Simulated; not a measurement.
GaBSnNH3: results and run times by method

GaBSnNH3 has 7 atoms, and is taken here as neutral and with spin multiplicity 1. A run at the CCSD(T)/def2-SVP level (101 basis functions) needed 12 s, on 1 thread of an Intel Xeon 6975P-C (Granite Rapids).

Neighbour distances include: Ga–Sn 2.91 Å, Sn–N 2.22 Å, Ga–N 2.16 Å, B–N 1.27 Å. Single points, computed with an electronic-structure code. Settings: core potential. Hardware for each run: 1 thread of an Intel Xeon 6975P-C (Granite Rapids).

Method   Basis                       Energy (hartree)  Correlation energy (hartree)  HOMO–LUMO gap (eV)  Dipole (D)  Wall time  Notes
PBE0     def2-TZVPD (211 functions)  −2220.26476       –                             4.85                1.59        9.0 s      also forces
MP2      def2-TZVPP (202 functions)  −2218.36455       −0.83688                      –                   –           6.9 s      15 frozen orbitals
CCSD(T)  def2-SVP (101 functions)    −2217.77577       −0.59967                      –                   –           12 s       15 frozen orbitals

No ratio to PBE0/def2-TZVPD is drawn for MP2/def2-TZVPP or CCSD(T)/def2-SVP, since the runs differ in settings.

Another geometry was used too. Neighbour distances include: Ga–Sn 3.20 Å, Sn–N 2.35 Å, Ga–N 2.06 Å, B–N 1.27 Å. Single point, computed with an electronic-structure code. Settings: def2-SVP (101 functions); no search from other starts; core potential. r²SCAN-D4 took 1.8 s on 1 thread of an Intel Xeon 6975P-C (Granite Rapids). Result: energy −2220.28212 hartree, HOMO–LUMO gap 3.48 eV.

The CCSD(T)/def2-SVP run was launched with:
    dft run input.yaml --threads 1 --pin off --max-ram 2610MiB --events-out events.jsonl --progress --plain --runs-dir runs

Each time is the wall time of a single run on a host shared with other jobs, which makes it rough. The program was a development build of December 2026, and later builds may differ in speed. Unless noted, its times include a search for a lower state from other starts. The results hold for the settings shown, and need not be converged.
